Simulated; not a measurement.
# The cost of calculations on CHSSe

CHSSe has 4 atoms, and is taken here as neutral and with spin multiplicity 2. A run at the CCSD(T)/def2-TZVPP level (135 basis functions) took 86 s, on 2 threads of an Arm Neoverse V1.

Neighbour distances: C–Se 1.72 Å, C–S 1.66 Å, S–H 1.35 Å. Single points, computed with an electronic-structure code. Settings: def2-TZVPP (135 functions); unrestricted. Hardware for each run: 2 threads of an Arm Neoverse V1.
- PBE-D4: 3.1 s; energy −2837.83968 hartree
- r²SCAN-D4: 8.5 s; energy −2838.35198 hartree
- B3LYP-D4: 4.1 s; energy −2838.46757 hartree
- PBE0-D4: 5.0 s; energy −2837.94061 hartree
- ωB97M-V: 16 s; energy −2838.23229 hartree
- CCSD(T) (15 frozen orbitals): 86 s; energy −2836.41063 hartree, correlation energy −0.63123 hartree

No ratio to PBE-D4 is drawn for the higher levels, because of different settings or searches for a lower state. ⟨S²⟩ of the unrestricted determinant reaches 0.94, against 0.75 for a pure spin state.

The CCSD(T) run was launched with `dft run in.yaml --threads 2 --pin off --events-out ev --progress --plain --max-ram 4352MiB`.

Times are wall-clock times, each measured once on a shared host, where other jobs can slow it. The program was a development build of December 2026, and later builds may differ in speed. Unless noted, its times include a search for a lower state from other starts. The results hold for the settings shown, and need not be converged.
